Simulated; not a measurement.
# Timings for CH5BCl3N: LDA, CCSD(T) and more

CH5BCl3N (SMILES C[NH2+][B-](Cl)(Cl)Cl) has 11 atoms, and is taken here as neutral and with spin multiplicity 1. A run at the CCSD(T)/def2-TZVPP level (289 basis functions) needed 5.0 min, on 4 threads of an Arm Neoverse V2. Every run below took under ten minutes.

Neighbour distances include: B–Cl 1.83 Å, C–N 1.48 Å, B–N 1.61 Å, N–H 1.02 Å. Single points, run with an electronic-structure code. Each one ran with 4 threads of an Arm Neoverse V2.

| Method | Basis | Energy (hartree) | Correlation energy (hartree) | HOMO–LUMO gap (eV) | Dipole (D) | Wall time | Notes |
| --- | --- | --- | --- | --- | --- | --- | --- |
| LDA | def2-TZVPP (289 functions) | −1495.99968 | – | 5.70 | – | 1.6 s |  |
| BLYP-D4 | def2-TZVPP (289 functions) | −1501.51268 | – | 5.53 | – | 2.5 s |  |
| B97M-V | def2-TZVPP (289 functions) | −1501.21119 | – | 6.37 | – | 11 s |  |
| r²SCAN-D4 | def2-TZVPP (289 functions) | −1501.40618 | – | 6.71 | 6.36 | 6.0 s | also forces |
| HSE06-D4 | def2-TZVPP (289 functions) | −1500.94470 | – | 7.18 | – | 4.6 s |  |
| PBE0-D4 | def2-TZVPP (289 functions) | −1500.97572 | – | 7.96 | – | 4.3 s |  |
| ωB97X-V | def2-TZVPP (289 functions) | −1501.32994 | – | 12.25 | – | 10 s |  |
| PBE-QIDH | def2-TZVPP (289 functions) | −1500.70561 | – | – | – | 7.0 s | 18 frozen orbitals |
| MP2 | def2-QZVPP (531 functions) | −1499.86679 | −1.17635 | – | – | 27 s | 18 frozen orbitals |
| RPA@PBE | def2-TZVPP (289 functions) | −1500.34521 | −1.76184 | – | – | 6.5 s | 18 frozen orbitals |
| CCSD(T) | def2-TZVPP (289 functions) | −1499.84245 | −1.19533 | – | – | 5.0 min | 18 frozen orbitals |

On like hardware and at like settings, PBE-QIDH/def2-TZVPP took about 4.4 times as long as LDA/def2-TZVPP, RPA@PBE/def2-TZVPP about 4.1 times and CCSD(T)/def2-TZVPP about 190 times. No ratio to LDA/def2-TZVPP is drawn for r²SCAN-D4/def2-TZVPP or MP2/def2-QZVPP, since the runs differ in settings.

The CCSD(T)/def2-TZVPP run was launched with `dft run in.yaml --threads 4 --pin off --events-out ev --progress --plain --max-ram 11315MiB`.

Times are wall-clock times, each measured once on a host shared with other jobs, which makes it rough. The times of the program are those of a development build of December 2026. Unless noted, its times include a search for a lower state from other starts. Results belong to these settings; their convergence is not shown here.
